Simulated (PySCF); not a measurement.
# What KT2 and PBE0 cost for C6H13B

C6H13B (SMILES C=CB(CC)CC) has 20 atoms, and is taken here as neutral and with spin multiplicity 1. An NMR calculation at the PBE0/pcSseg-1 level (184 basis functions) took 32 s in PySCF, on 1 thread of an Arm Neoverse V1.

Neighbour distances: C–C 1.34 to 1.54 Å, B–C 1.56 to 1.58 Å, C–H 1.10 Å. NMR calculations, run with PySCF 2.14.0 (with in-house routines). Settings: pcSseg-1 (184 functions); density fitting. Each one ran with 1 thread of an Arm Neoverse V1.

| Method | Mean C shielding (ppm) | Mean H shielding (ppm) | HOMO–LUMO gap (eV) | Wall time | Notes |
| --- | --- | --- | --- | --- | --- |
| KT2 | 126.7 | 28.86 | 4.26 | 36 s |  |
| PBE0 | 125.0 | 28.92 | 6.49 | 32 s | also field gradients and fields on a grid |

No ratio is drawn from the two times, since the runs differ in settings.

Times are wall-clock times, each measured once on a host shared with other jobs, which makes it rough. The results hold for the settings shown, and need not be converged.
